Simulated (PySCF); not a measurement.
The cost of calculations on C7H5FO2

C7H5FO2 (SMILES O=C(O)c1ccc(F)cc1) has 15 atoms, and is taken here as neutral and with spin multiplicity 1. An NMR calculation at the PBE0/pcSseg-2 level (430 basis functions) finished in 3.6 min in PySCF, on 2 threads of an Intel Xeon at 2.5 GHz. Every run below took under five minutes.

Neighbour distances include: C–F 1.33 Å, C–O 1.20 to 1.35 Å, C–C 1.38 to 1.48 Å, O–H 0.97 Å. NMR calculations, run with PySCF 2.14.0 (with in-house routines). Settings: pcSseg-2 (430 functions); density fitting. Each run used 2 threads of an Intel Xeon at 2.5 GHz.

Method   Mean C shielding (ppm)  Mean H shielding (ppm)  HOMO–LUMO gap (eV)  Wall time  Notes
KT3      48.6                    24.31                   4.27                3.6 min
B97-2    41.9                    24.06                   5.84                2.7 min
PBE0     39.7                    23.88                   6.12                3.6 min    also field gradients and fields on a grid
ωB97X-D  38.2                    23.96                   9.58                3.9 min

On like hardware and at like settings, ωB97X-D took about 1.1 times as long as KT3. No ratio to KT3 is drawn for PBE0, since the runs differ in settings.

Each time is the wall time of a single run on a host shared with other jobs, which makes it rough. Results belong to these settings; their convergence is not shown here.
